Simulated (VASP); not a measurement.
# The cost of calculations on USi

The system is a crystal of composition USi. A run at the r²SCAN level (2 atoms, 10×10×10 k mesh) took 3.9 min in VASP, with 1 MPI rank on an Intel Xeon Platinum 8375C (Ice Lake).

Cell: 2 atoms, space group Fm-3m, edges of 4.101 Å, angles of 60°, 24.39 Å³ per atom. Single point with fields on a grid, run with VASP 6.6.1. Settings: plane waves to 800 eV with PAW (Si, U); a 10×10×10 k mesh; no spin polarisation. r²SCAN took 3.9 min with 1 MPI rank on an Intel Xeon Platinum 8375C (Ice Lake). Result: gap 0.02 eV, pressure −7.5 GPa.

The time of r²SCAN includes a first step with PBE, which took 52 s.

Another cell: 2 atoms, space group Fm-3m, edges of 3.981 Å, angles of 60°, 22.31 Å³ per atom. Single point with populations and fields on a grid, computed with VASP 6.6.1. Settings: plane waves to 500 eV with PAW (Si, U); a 10×10×10 k mesh; spin-polarised. PBEsol took 62 s with 1 MPI rank on an Intel Xeon Platinum 8488C (Sapphire Rapids). Result: no gap, pressure −0.4 GPa, net moment 1.56 μB.

Each step of the r²SCAN run was launched with `mpirun -np 1 vasp_std > vasp.out`.

Times are wall-clock times, each measured once on a shared host, where other jobs can slow it. Gaps are read on the k mesh, which can miss the band edges. Some runs may not have reached the lowest state. The results hold for the settings shown, and need not be converged.
